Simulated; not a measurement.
# The cost of calculations on SeCl

SeCl has 2 atoms, and is taken here with a charge of +1 and with spin multiplicity 3, which need not be its ground state. A run at the CCSD(T)/def2-QZVPP level (159 basis functions) took 25 s, on 1 thread of an Intel Xeon 6975P-C (Granite Rapids). Every run below took under a minute.

Neighbour distances: Se–Cl 2.02 Å. Single points, run with an electronic-structure code. Settings: def2-QZVPP (159 functions). Each run used 1 thread of an Intel Xeon 6975P-C (Granite Rapids).

| Method | Energy (hartree) | Correlation energy (hartree) | Wall time | Notes |
| --- | --- | --- | --- | --- |
| BLYP | −2861.52311 | – | 1.8 s | unrestricted |
| PBE | −2860.93278 | – | 1.8 s | unrestricted |
| B97M-V | −2860.90866 | – | 5.5 s | unrestricted |
| r²SCAN | −2861.42843 | – | 4.1 s | unrestricted |
| HF | −2859.09609 | – | 3.1 s | unrestricted |
| B3LYP | −2861.51962 | – | 3.2 s | unrestricted |
| PBE0 | −2861.03467 | – | 3.2 s | unrestricted |
| ωB97M-V | −2861.30952 | – | 8.0 s | unrestricted |
| B2PLYP | −2860.93345 | – | 5.5 s | 19 frozen orbitals; unrestricted |
| CCSD(T) | −2859.46043 | −0.37214 | 25 s | 19 frozen orbitals; restricted open-shell |

No ratio to PBE is drawn for the higher levels, because of different settings or searches for a lower state.

The CCSD(T) run was launched with `dft run in.yaml --threads 1 --pin off --events-out ev --progress --plain --max-ram 2393MiB`.

Each time is the wall time of a single run on a shared host, where other jobs can slow it. The program was a development build of December 2026, and later builds may differ in speed. Unless noted, its times include a search for a lower state from other starts. Results belong to these settings; their convergence is not shown here.
